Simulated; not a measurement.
# Timings for GePNHF2: HF and r²SCAN

GePNHF2 (SMILES FP(F)[NH][Ge]) has 6 atoms, and is taken here as neutral and with spin multiplicity 2. A run at the r²SCAN-D4/def2-SVP level (97 basis functions) finished in 1.8 s, on 2 threads of an Intel Xeon 6975P-C (Granite Rapids). Every run below took under ten seconds.

Neighbour distances: Ge–N 1.88 Å, P–F 1.64 Å, P–N 1.67 Å, N–H 1.01 Å. Single points, computed with an electronic-structure code. Settings: unrestricted. Hardware for each run: 2 threads of an Intel Xeon 6975P-C (Granite Rapids).

| Method | Basis | Energy (hartree) | Wall time | Notes |
| --- | --- | --- | --- | --- |
| r²SCAN-D4 | def2-SVP (97 functions) | −2672.72757 | 1.8 s | no search from other starts |
| HF | STO-3G (43 functions) | −2639.03625 | 0.60 s |  |

No ratio is drawn from the two times, since the runs differ in settings.

The r²SCAN-D4/def2-SVP run was launched with `dft run input.yaml --threads 2 --pin off --max-ram 4350MiB --events-out events.jsonl --progress --plain --runs-dir runs`.

Times are wall-clock times, each measured once on a shared host, where other jobs can slow it. The times of the program are those of a development build of December 2026. Unless noted, its times include a search for a lower state from other starts. Results belong to these settings; their convergence is not shown here.
